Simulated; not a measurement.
# The cost of calculations on CH8Si2

CH8Si2 has 11 atoms, and is taken here with a charge of −1 and with spin multiplicity 2. A run at the PBE0-D4/def2-TZVPD level (195 basis functions) took 17 s, on 4 threads of an Intel Xeon at 2.5 GHz, building on an earlier run. Every run below took under a minute.

Neighbour distances: Si–Si 2.35 Å, Si–C 1.89 Å, Si–H 1.50 Å, C–H 1.10 Å. Single points, computed with an electronic-structure code. Settings: def2-TZVPD (195 functions); unrestricted; no search from other starts; started from an earlier run. Hardware for each run: 4 threads of an Intel Xeon at 2.5 GHz.
- PBE-D4: 6.5 s; energy −621.53494 hartree
- r²SCAN-D4: 24 s; energy −621.81166 hartree
- PBE0-D4: 17 s; energy −621.60029 hartree

No ratio to PBE-D4 is drawn for r²SCAN-D4 or PBE0-D4, because of a start from an earlier run. The highest filled level lies above zero in at least one run, where the extra charge is then held only by the finite basis.

The PBE0-D4 run was launched with `dft run in.yaml --threads 4 --pin off --events-out ev --progress --plain --max-ram 3916MiB`.

Times are wall-clock times, each measured once on a host shared with other jobs, which makes it rough. The program was a development build of December 2026, and later builds may differ in speed. The results hold for the settings shown, and need not be converged.
